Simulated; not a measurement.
Timings for C2H11BFNSi: BLYP, CCSD(T) and more

C2H11BFNSi (SMILES C[B-](C)(F)[NH2+][SiH3]) has 17 atoms, and is taken here as neutral and with spin multiplicity 1. A run at the CCSD(T)/def2-SVP level (143 basis functions) needed 7.5 s, on 4 threads of an Intel Xeon 6975P-C (Granite Rapids). Every run below took under ten seconds.

Neighbour distances include: Si–N 1.81 Å, B–F 1.43 Å, B–N 1.69 Å, B–C 1.60 Å. Single points, run with an electronic-structure code. Each run used 4 threads of an Intel Xeon 6975P-C (Granite Rapids).

Method      Basis                       Energy (hartree)  Correlation energy (hartree)  HOMO–LUMO gap (eV)  Dipole (D)  Wall time  Notes
BLYP-D4     def2-TZVPP (351 functions)  −551.90984        –                             4.95                –           2.1 s
revPBE-D4   def2-TZVPP (351 functions)  −551.87598        –                             4.99                –           2.0 s
B97M-V      def2-TZVPP (351 functions)  −551.88771        –                             5.50                –           6.5 s
r²SCAN-D4   def2-TZVPP (351 functions)  −551.82704        –                             5.72                4.07        4.0 s      also forces
HSE06-D4    def2-TZVPP (351 functions)  −551.55770        –                             6.45                –           3.5 s
PBE0-D4     def2-TZVPP (351 functions)  −551.57981        –                             7.22                –           3.0 s
r²SCAN0-D4  def2-TZVPP (351 functions)  −551.79949        –                             7.73                –           4.4 s
PBE-QIDH    def2-TZVPP (351 functions)  −551.45771        –                             –                   –           6.5 s      10 frozen orbitals
MP2         def2-TZVPP (351 functions)  −550.94384        −1.07909                      –                   –           4.4 s      10 frozen orbitals
RPA@PBE     def2-TZVPP (351 functions)  −551.60303        −1.80816                      –                   –           7.0 s      10 frozen orbitals
CCSD(T)     def2-SVP (143 functions)    −550.41346        −0.95454                      –                   –           7.5 s      10 frozen orbitals

At the same numerical settings on the same kind of machine, PBE-QIDH/def2-TZVPP took about 3.1 times as long as BLYP-D4/def2-TZVPP, MP2/def2-TZVPP about 2.1 times and RPA@PBE/def2-TZVPP about 3.3 times. No ratio to BLYP-D4/def2-TZVPP is drawn for r²SCAN-D4/def2-TZVPP or CCSD(T)/def2-SVP, since the runs differ in settings.

The CCSD(T)/def2-SVP run was launched with:
    dft run in.yaml --threads 4 --pin off --events-out ev --progress --plain --max-ram 11315MiB

Times are wall-clock times, each measured once on a host shared with other jobs, which makes it rough. The times of the program are those of a development build of December 2026. Unless noted, its times include a search for a lower state from other starts. Results belong to these settings; their convergence is not shown here.
